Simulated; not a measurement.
# What PBE and HSE06 cost for Al48HO71Cl

The system is a supercell of composition Al48HO71Cl. A run at the HSE06 level (121 atoms, 1×1×1 k mesh) finished in 38 s, on one NVIDIA H100 GPU and 4 threads of an AMD EPYC 7R13 (Zen 3). Every run below took under a minute.

Cell: 121 atoms, edges of 9.548, 9.548 and 13.014 Å, angles of 90°, 90° and 120°, 8.49 Å³ per atom. Single points with forces, populations and analysis of states, run with an electronic-structure code. Settings: no spin polarisation. Hardware for each run: one NVIDIA H100 GPU and 4 threads of an AMD EPYC 7R13 (Zen 3).

| Method | Basis | k mesh | Gap (eV) | Largest force (eV/Å) | Wall time | Notes |
| --- | --- | --- | --- | --- | --- | --- |
| PBE | PAW, 420 eV | 1×1×1 shifted | 4.44 | 0.091 | 6.1 s | symmetry off |
| r²SCAN | PAW, 500 eV | 1×1×1 shifted | 5.21 | 0.167 | 9.2 s | symmetry off |
| HSE06 | PAW, 420 eV | 1×1×1 | 5.12 | 0.183 | 38 s |  |

No ratio to PBE is drawn for r²SCAN or HSE06, since the runs differ in settings.

The HSE06 run was launched with `dft run in.yaml --threads 4 --pin off --max-ram 61750MiB --runs-dir r --events-out ev --progress --plain --backend cuda --devices 0, --max-vram 37GiB`.

Each time is the wall time of a single run on a host shared with other jobs, which makes it rough. Other jobs may have used the GPU too. The times of the program are those of a development build of December 2026. Gaps lie between the cell's highest filled and lowest empty level on the k mesh. The 1×1×1 mesh is coarse, and a denser one would cost more. The results hold for the settings shown, and need not be converged.
